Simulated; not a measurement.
The cost of calculations on SnSiNH7O

SnSiNH7O (SMILES N[SiH2][O][SnH3]) has 11 atoms, and is taken here as neutral and with spin multiplicity 1. A run at the CCSD(T)/def2-TZVPP level (252 basis functions) took 2.7 min, on 4 threads of an Arm Neoverse V2. Every run below took under five minutes.

Neighbour distances include: Sn–O 1.97 Å, Si–O 1.63 Å, Si–N 1.72 Å, Sn–H 1.70 Å. Single points, run with an electronic-structure code. Settings: core potential. Hardware for each run: 4 threads of an Arm Neoverse V2.

Method     Basis                       Energy (hartree)  Correlation energy (hartree)  HOMO–LUMO gap (eV)  Dipole (D)  Wall time  Notes
PBE-D4     def2-TZVPP (252 functions)  −637.80946        –                             5.04                2.25        2.1 s      also forces
r²SCAN-D4  def2-TZVPP (252 functions)  −638.10600        –                             5.72                2.29        4.1 s      also forces
B3LYP-D4   def2-TZVPP (252 functions)  −638.23491        –                             6.77                2.27        3.7 s      also forces
PBE0-D4    def2-TZVPP (252 functions)  −637.85712        –                             7.26                –           2.5 s
ωB97X-V    def2-TZVPP (252 functions)  −638.01455        –                             11.55               –           7.0 s
B2PLYP     def2-TZVPP (252 functions)  −637.69386        –                             –                   –           4.4 s      11 frozen orbitals
MP2        def2-QZVPP (476 functions)  −637.01187        −1.17033                      –                   –           16 s       11 frozen orbitals
CCSD(T)    def2-TZVPP (252 functions)  −636.79806        −0.97531                      –                   –           2.7 min    11 frozen orbitals

With matching settings and hardware, r²SCAN-D4/def2-TZVPP took about 1.9 times as long as PBE-D4/def2-TZVPP, and B3LYP-D4/def2-TZVPP about 1.7 times. No ratio to PBE-D4/def2-TZVPP is drawn for the other higher levels, since the runs differ in settings.

The CCSD(T)/def2-TZVPP run was launched with:
    dft run in.yaml --threads 4 --pin off --events-out ev --progress --plain --max-ram 10444MiB

Each time is the wall time of a single run on a host shared with other jobs, which makes it rough. The times of the program are those of a development build of December 2026. Unless noted, its times include a search for a lower state from other starts. Results belong to these settings; their convergence is not shown here.
